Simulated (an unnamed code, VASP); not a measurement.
# What PBE and PBE0 cost for Ir2ZnSi2

The system is a crystal of composition Ir2ZnSi2. A run at the PBE0 level (5 atoms, 3×3×2 k mesh) finished in 8.9 min in VASP, with 1 MPI rank on an Intel Xeon Platinum 8488C (Sapphire Rapids).

Cell: 5 atoms, space group I4/mmm, edges of 3.287, 3.287 and 7.375 Å, angles of 77.1°, 77.1° and 90°, 15.12 Å³ per atom. Single point with forces, stress and fields on a grid, computed with VASP 6.6.1. Settings: plane waves to 400 eV with PAW (Ir, Si, Zn); a 3×3×2 k mesh; no spin polarisation; symmetry off. PBE0 took 8.9 min with 1 MPI rank on an Intel Xeon Platinum 8488C (Sapphire Rapids). Result: no gap, pressure 0.9 GPa, largest force 0.288 eV/Å.

The time of PBE0 includes a first step with PBE, which took 9.8 s. A busy host probably lengthened the run of PBE0.

The cell is the same as above. Single point with forces, stress and fields on a grid, run with the unnamed code. Settings: plane waves to 420 eV with PAW; a 6×6×6 k mesh; no spin polarisation. PBE result: no gap, pressure 5.9 GPa, largest force 0.248 eV/Å.

Each step of the PBE0 run was launched with `mpirun -np 1 vasp_std > vasp.out`.

Each time is the wall time of a single run on a host shared with other jobs, which makes it rough. The unnamed code was a development build of December 2026. The 3×3×2 mesh is coarse, and a denser one would cost more. Results belong to these settings; their convergence is not shown here.
